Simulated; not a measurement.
How long does r²SCAN take for C2HF2MgO?

C2HF2MgO has 7 atoms, and is taken here with a charge of +1 and with spin multiplicity 1. A run at the r²SCAN-D4/def2-SVP level (93 basis functions) needed 2.5 s, on 2 threads of an Intel Xeon at 2.7 GHz.

Neighbour distances include: Mg–F 2.25 Å, Mg–O 1.89 Å, Mg–C 2.42 Å, C–F 1.30 to 1.41 Å. Single points, run with an electronic-structure code. Each one ran with 2 threads of an Intel Xeon at 2.7 GHz.

Method     Basis                    Energy (hartree)  Wall time  Notes
r²SCAN-D4  def2-SVP (93 functions)  −550.97435        2.5 s      no search from other starts
HF         STO-3G (35 functions)    −542.24373        0.26 s

No cost ratio is given, since the runs differ in settings.

The r²SCAN-D4/def2-SVP run was launched with:
    dft run input.yaml --threads 2 --pin off --max-ram 4350MiB --events-out events.jsonl --progress --plain --runs-dir runs

Each time is the wall time of a single run on a host shared with other jobs, which makes it rough. The times of the program are those of a development build of December 2026. Unless noted, its times include a search for a lower state from other starts. The results hold for the settings shown, and need not be converged.
